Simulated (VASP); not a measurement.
# AlNi (P4/mmm) in VASP: further runs

One crystal, AlNi, is run at these levels: LDA; tasks: elastic constants.

Program: VASP 6.6.1. These are calculated values, not measurements. Logs are shortened: lines on timing, memory, paths and dates and some standing lists are left out, and cuts for length are marked.

**1. The crystal as given**

Symmetry: Pm-3m, No. 221, cubic system. Conventional cell: a = 2.833 Å, b = 2.833 Å, c = 2.833 Å, α = 90.00°, β = 90.00°, γ = 90.00°. Al (site symmetry m-3m) is surrounded by 8 Ni at 2.45 Å. Around Ni (site symmetry m-3m) lie 8 Al at 2.45 Å.

The cell comes from a database or a generator and needn't be the stable form of this composition.

**2. Elastic constants, LDA**

Input file INCAR:

```
SYSTEM = AlNi
ALGO = Fast
EDIFF = 1E-8
ENCUT = 600
IBRION = 6
ISIF = 3
ISMEAR = -1
LASPH = .True.
LCHARG = .False.
LREAL = .False.
LWAVE = .False.
NBANDS = 14
NELM = 100
NFREE = 2
NSW = 1
POTIM = 0.015
PREC = Accurate
SIGMA = 0.15
```

Input file KPOINTS:

```
k-points
0
Gamma
  5 5 4
  0 0 0
```

Input file POSCAR:

```
AlNi
1.0
    2.0028655982     -2.0028644324      0.0000000000
    2.0028655982      2.0028644324      0.0000000000
    0.0000000000      0.0000000000      2.8351334304
Al Ni
1 1
Direct
    0.0000000000      0.0000000000      0.0000000000
    0.5000000000      0.5000000000      0.5000000000
```

Potentials or basis: VASP PAW LDA potentials, release 64 (Al, Ni).

Run with:

```bash
> cat potpaw_LDA.64/Al/POTCAR potpaw_LDA.64/Ni/POTCAR > POTCAR
> mpirun -np 1 vasp_std > vasp.out
```

OUTCAR:

```text
SYSTEM = AlNi
   EDIFF = 1E-8
   ENCUT = 600
   IBRION = 6
   ISIF = 3
   ISMEAR = -1
   LASPH = .True.
   LREAL = .False.
   NELM = 100
   NFREE = 2
   NSW = 1
   POTIM = 0.015
   PREC = Accurate

 ion  position               nearest neighbor table
   1  0.000  0.000  0.000-   2 2.45   2 2.45   2 2.45   2 2.45   2 2.45   2 2.45   2 2.45   2 2.45

   2  0.500  0.500  0.500-   1 2.45   1 2.45   1 2.45   1 2.45   1 2.45   1 2.45   1 2.45   1 2.45

  LATTYP: Found a simple tetragonal cell.
 ALAT       =     2.8324788682
 C/A-ratio  =     1.0009371869

  Lattice vectors:

 A1 = (   2.0028655982,  -2.0028644324,   0.0000000000)
 A2 = (   2.0028655982,   2.0028644324,   0.0000000000)
 A3 = (   0.0000000000,   0.0000000000,   2.8351334304)

Analysis of symmetry for initial positions (statically):
=====================================================================
 Subroutine PRICEL returns:
 Original cell was already a primitive cell.

 Routine SETGRP: Setting up the symmetry group for a
 simple tetragonal supercell.

 Subroutine GETGRP returns: Found 16 space group operations
 (whereof 16 operations were pure point group operations)
 out of a pool of 16 trial point group operations.

The static configuration has the point symmetry D_4h.

Analysis of symmetry for dynamics (positions and initial velocities):
=====================================================================
 Subroutine PRICEL returns:
 Original cell was already a primitive cell.

 Routine SETGRP: Setting up the symmetry group for a
 simple tetragonal supercell.

 Subroutine GETGRP returns: Found 16 space group operations
 (whereof 16 operations were pure point group operations)
 out of a pool of 16 trial point group operations.

The dynamic configuration has the point symmetry D_4h.

 Subroutine INISYM returns: Found 16 space group operations
 (whereof 16 operations are pure point group operations),
 and found     1 'primitive' translations

----------------------------------------------------------------------------------------

                                     Primitive cell

  volume of cell :      22.7461

  direct lattice vectors                    reciprocal lattice vectors
     2.002865598 -2.002864432  0.000000000     0.249642313 -0.249642458  0.000000000
     2.002865598  2.002864432  0.000000000     0.249642313  0.249642458  0.000000000
     0.000000000  0.000000000  2.835133430     0.000000000  0.000000000  0.352717085

  length of vectors
     2.832478868  2.832478868  2.835133430     0.353047647  0.353047647  0.352717085

  position of ions in fractional coordinates (direct lattice)
     0.000000000  0.000000000  0.000000000
     0.500000000  0.500000000  0.500000000

  ion indices of the primitive-cell ions
   primitive index   ion index
                 1           1
                 2           2

----------------------------------------------------------------------------------------

 KPOINTS: k-points

Automatic generation of k-mesh.
 Grid dimensions read from file:
 generate k-points for:    5    5    4

 Generating k-lattice:

  Cartesian coordinates                     Fractional coordinates (reciprocal lattice)
     0.049928463 -0.049928492  0.000000000     0.200000000  0.000000000  0.000000000
     0.049928463  0.049928492  0.000000000     0.000000000  0.200000000  0.000000000
     0.000000000  0.000000000  0.088179271     0.000000000  0.000000000  0.250000000

  Length of vectors
     0.070609529  0.070609529  0.088179271

  Shift w.r.t. Gamma in fractional coordinates (k-lattice)
     0.000000000  0.000000000  0.000000000

 Subroutine IBZKPT returns following result:
 ===========================================

 Found     18 irreducible k-points:

 Following reciprocal coordinates:
            Coordinates               Weight
  0.000000  0.000000  0.000000      1.000000
  0.200000  0.000000  0.000000      4.000000
  0.400000  0.000000  0.000000      4.000000
  0.200000  0.200000  0.000000      4.000000
  0.400000  0.200000  0.000000      8.000000
  0.400000  0.400000  0.000000      4.000000
[... 10 lines left out ...]
  0.400000  0.200000  0.500000      8.000000
  0.400000  0.400000  0.500000      4.000000
   k-points           NKPTS =     18   k-points in BZ     NKDIM =     18   number of bands    NBANDS=     14
[... 17 lines left out ...]
   EDIFF  = 0.1E-07   stopping-criterion for ELM
   LREAL  =      F    real-space projection
   EDIFFG = 0.1E-06   stopping-criterion for IOM
   NSW    =     61    number of steps for IOM
   IBRION =      6    ionic relax: 0-MD 1-quasi-New 2-CG
   NFREE  =      2    steps in history (QN), initial steepest desc. (CG)
   ISIF   =      3    stress and relaxation
   ISYM   =      2    0-nonsym 1-usesym 2-fastsym
   POTIM  = 0.0150    time-step for ionic-motion
   TEBEG  =    0.0;   TEEND  =   0.0 temperature during run
   PSTRESS=    0.0 pullay stress
   NELECT =      13.0000    total number of electrons
   NUPDOWN=      -1.0000    fix difference up-down
   EMIN   =  10.00;   EMAX   =-10.00  energy-range for DOS
   EFERMI =   0.00;   METHOD = LEGACY
   ISMEAR =    -1;   SIGMA  =   0.15  broadening in eV -4-tet -1-fermi 0-gaus
   EFERMI_NEDOS =   21; number of points for ismear=-14 and -15
   IALGO  =     68    algorithm
   IMIX   =      4    mixing-type and parameters
     AMIX     =   0.40;   BMIX     =  1.00
     AMIX_MAG =   1.60;   BMIX_MAG =  1.00
  volume/ion in A,a.u.               =      11.37        76.75
  Fermi-wavevector in a.u.,A,eV,Ry     =   1.358586  2.567354 25.113018  1.845755
  Thomas-Fermi vector in A             =   2.485406
   LORBIT       =      0    0 simple, 1 ext, 2 COOP (PROOUT), +10 PAW based schemes
   GGA     = CA    functional components
   LHFCALC =     F    Hartree Fock is set to
   AEXX    =    0.0000 exact exchange contribution
   IVDW    =     0    specifies the selected vdW correction
   LEPSILON=     F    determine dielectric tensor
   LRPA    =     F    only Hartree local field effects (RPA)
 finite differences with symmetry
 non-spin polarized calculation
 RMM-DIIS sequential band-by-band and
  energy-cutoff  :      600.00
  volume of cell :       22.75
 maximum number of plane-waves:       772
 NGX is ok and might be reduce to    24
   NGX = 11   NGY = 11   NGZ = 11

--------------------------------------- Ionic step        1  -------------------------------------------

 number of electron      12.9999994 magnetization

 Free energy of the ion-electron system (eV)
  ---------------------------------------------------
  ext. energy  EPLUGINS =         0.00000000
  ---------------------------------------------------
  free energy    TOTEN  =       -12.24526254 eV

  energy without entropy =      -12.18730926  energy(sigma->0) =      -12.21628590

------------------------ aborting loop because EDIFF is reached ----------------------------------------

  FORCE on cell =-STRESS in cart. coord.  units (eV):
  Direction    XX          YY          ZZ          XY          YZ          ZX
  --------------------------------------------------------------------------------------
  -------------------------------------------------------------------------------------
  Total        0.2316774      0.2316771     -0.2421109      0.0000000      0.0000000      0.0000000
  in kB       16.3187695     16.3187505    -17.0536815      0.0000000      0.0000000      0.0000000
  external PRESSURE =       5.1946128 kB  Pullay stress =       0.0000000 kB
[... 89 lines left out ...]
  FREE ENERGIE OF THE ION-ELECTRON SYSTEM (eV)
  ---------------------------------------------------
  free  energy   TOTEN  =       -12.2361195108 eV

  energy  without entropy=      -12.1779502504  energy(sigma->0) =      -12.20703488

[... ionic steps 4 to 18 ...]

--------------------------------------- Ionic step       19  -------------------------------------------

 number of electron      12.9999997 magnetization

------------------------ aborting loop because EDIFF is reached ----------------------------------------
[... 67 lines left out ...]
--------------------------------------- Ionic step       21  -------------------------------------------

 number of electron      12.9999996 magnetization

 Free energy of the ion-electron system (eV)
  ---------------------------------------------------
  ext. energy  EPLUGINS =         0.00000000
  ---------------------------------------------------
  free energy    TOTEN  =       -12.24453536 eV

  energy without entropy =      -12.18655394  energy(sigma->0) =      -12.21554465

 E-fermi :  10.4699     XC(G=0): -12.5444

 val. band max:       10.4281736836   @ k =   0.4000   0.2000   0.2500
 cond. band min:      10.8357001775   @ k =   0.4000   0.4000   0.2500
 fundamental gap:      0.4075264939
 Fermi energy:        10.4699355962

 k-point     1 :       0.0000    0.0000    0.0000
  band No.  band energies     occupation
      1      -1.0262      2.00000
      2       6.9544      2.00000
      3       6.9590      2.00000
      4       8.7834      1.99997
      5       8.7834      1.99997
      6       8.7850      1.99997
      7      16.0877      0.00000
      8      16.1217      0.00000
      9      16.1217      0.00000
     10      18.8158      0.00000
     11      18.8209      0.00000
     12      24.9050      0.00000
     13      31.8078      0.00000
     14      31.8088      0.00000
[... 316 lines left out ...]
  FREE ENERGIE OF THE ION-ELECTRON SYSTEM (eV)
  ---------------------------------------------------
  free  energy   TOTEN  =       -12.2445353584 eV

  energy  without entropy=      -12.1865539413  energy(sigma->0) =      -12.21554465

 INTERNAL STRAIN TENSORS FROM STRAINED CELLS
 ============================================

 INTERNAL STRAIN TENSOR FOR ION    1 for displacements in x,y,z  (eV/Angst):
          X           Y           Z          XY          YZ          ZX
  --------------------------------------------------------------------------------
  x    -0.00000    -0.00000     0.00000    -0.00000     0.00000    -0.00000
  y     0.00000     0.00000     0.00000     0.00000    -0.00000     0.00000
  z     0.00000     0.00000     0.00000     0.00000     0.00000     0.00000

 INTERNAL STRAIN TENSORS FROM DISPLACED ATOMS
 ============================================

 INTERNAL STRAIN TENSOR FOR ION    1 for displacements in x,y,z  (eV/Angst):
          X           Y           Z          XY          YZ          ZX
  --------------------------------------------------------------------------------
  x     0.00000     0.00000     0.00000     0.00000     0.00000     0.00000
  y     0.00000     0.00000     0.00000     0.00000     0.00000     0.00000
  z     0.00000     0.00000     0.00000     0.00000     0.00000     0.00000

 INTERNAL STRAIN TENSOR FOR ION    2 for displacements in x,y,z  (eV/Angst):
          X           Y           Z          XY          YZ          ZX
  --------------------------------------------------------------------------------
  x     0.00000     0.00000     0.00000     0.00000     0.00000     0.00000
  y     0.00000     0.00000     0.00000     0.00000     0.00000     0.00000
  z     0.00000     0.00000     0.00000     0.00000     0.00000     0.00000

 Eigenvectors and eigenvalues of the dynamical matrix
 ----------------------------------------------------

   1 f  =    9.297513 THz    58.417998 2PiTHz  310.131654 cm-1    38.451407 meV
             X         Y         Z           dx          dy          dz
      0.000000  0.000000  0.000000     0.827697    0.000000    0.000000
      2.002866  0.000000  1.417567    -0.561175    0.000000    0.000000
[... 21 lines left out ...]
   6 f/i=    0.000929 THz     0.005839 2PiTHz    0.030997 cm-1     0.003843 meV
             X         Y         Z           dx          dy          dz
      0.000000  0.000000  0.000000     0.000000    0.000000   -0.561276
      2.002866  0.000000  1.417567     0.000000    0.000000   -0.827629

--------------------------------------------------------------------------------------------------------

 ELASTIC MODULI CONTR FROM IONIC RELAXATION (kBar)
 Direction    XX          YY          ZZ          XY          YZ          ZX
 --------------------------------------------------------------------------------
 XX           0.0000      0.0000      0.0000      0.0000      0.0000      0.0000
 YY           0.0000      0.0000      0.0000      0.0000      0.0000      0.0000
 ZZ           0.0000      0.0000      0.0000      0.0000      0.0000      0.0000
 XY           0.0000      0.0000      0.0000      0.0000      0.0000      0.0000
 YZ           0.0000      0.0000      0.0000      0.0000      0.0000      0.0000
 ZX           0.0000      0.0000      0.0000      0.0000      0.0000      0.0000
 --------------------------------------------------------------------------------

 TOTAL ELASTIC MODULI (kBar)
 Direction    XX          YY          ZZ          XY          YZ          ZX
 --------------------------------------------------------------------------------
 XX        3421.7163    860.0946   1349.0006      0.0000      0.0000     -0.0000
 YY         860.0946   3421.7083   1348.9991      0.0000      0.0000      0.0000
 ZZ        1349.0006   1348.9991   2905.6172      0.0000      0.0000     -0.0000
 XY           0.0000      0.0000      0.0000    358.1852      0.0000      0.0000
 YZ           0.0000      0.0000      0.0000      0.0000   1371.5792      0.0000
 ZX          -0.0000      0.0000     -0.0000      0.0000      0.0000   1371.5808
 --------------------------------------------------------------------------------
```

It took 82 s on 1 thread of Intel Xeon 6975P-C (Granite Rapids), shared host; peak memory 0.15 GiB.

What came out:

```yaml
Voigt_bulk_modulus: 188 GPa
Highest_phonon_frequency_at_Γ_LO-TO_splitting_left_out: 310 cm⁻¹
```

Phonon frequencies in cm⁻¹ (negative: imaginary):
| q point | frequencies |
| --- | --- |
| (0.000, 0.000, 0.000) | 0 0 0 309 310 310 |

Elastic tensor in Voigt notation (GPa, in the Cartesian axes of the cell as first typed):
```
344  88 135   0   0   0
 88 344 135   0   0   0
135 135 289   0   0   0
  0   0   0 137   0   0
  0   0   0   0 137   0
  0   0   0   0   0  36
```

Clamped-ion elastic tensor (GPa):
```
344  88 135   0   0   0
 88 344 135   0   0   0
135 135 289   0   0   0
  0   0   0 137   0   0
  0   0   0   0 137   0
  0   0   0   0   0  36
```

Note on the elastic constants: the pressures along x, y and z are 1.6, 1.6 and −1.7 GPa, from OUTCAR's first "in kB" line. VASP's IBRION = 6 tables leave the pressure out of the nine constants of the upper-left block (C11, C12, …, C33). This is a convention, and it matters only for a stressed cell: the moduli and the test of stability need the slopes of stress against strain, which include it. So each of those nine had the mean of the pressures along its two axes added, and the others, such as C44, are unchanged. For a stress that isn't hydrostatic this is approximate, and the constants may still be off by about 3.3 GPa. That makes C11 344 GPa in place of 342, and the Voigt bulk modulus 188 GPa in place of 187. The table in the OUTCAR excerpt is as VASP printed it.

Caveat: the k mesh is coarse (spacing up to 0.55 Å⁻¹), so the values aren't converged. Spin polarisation is off, so any magnetic state and its effect on volume and gap are missing.

[end of part 1 of 2]
